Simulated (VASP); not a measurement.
# BF: results and run times by method

The system is a crystal of composition BF. A run at the HSE06 level (2 atoms, 6×6×6 k mesh) took 9.0 min in VASP, with 1 MPI rank on an Intel Xeon. Every run below took under ten minutes.

Cell: 2 atoms, space group I4/mmm, edges of 3.059 Å, angles of 116°, 116° and 97.1°, 10.65 Å³ per atom. Single points with forces, stress and fields on a grid, run with VASP 6.6.1. Settings: plane waves to 520 eV with PAW (B, F); no spin polarisation.

| Method | k mesh | Gap (eV) | Pressure (GPa) | Wall time | Hardware |
| --- | --- | --- | --- | --- | --- |
| PBE | 11×11×11 | 0.20 | 12.5 | 36 s | 1 MPI rank, AMD EPYC 7R43 (Zen 3) |
| HSE06 | 6×6×6 | 0.31 | 14.9 | 9.0 min | 1 MPI rank, Intel Xeon |

No cost ratio is given, since the runs differ in hardware and settings. The time of HSE06 includes a first step with PBE, which took 4.3 s.

Each step of the HSE06 run was launched with `mpirun -np 1 vasp_std > vasp.out`.

Times are wall-clock times, each measured once on a shared host, where other jobs can slow it. Gaps are read on the k mesh, which can miss the band edges. Results belong to these settings; their convergence is not shown here.
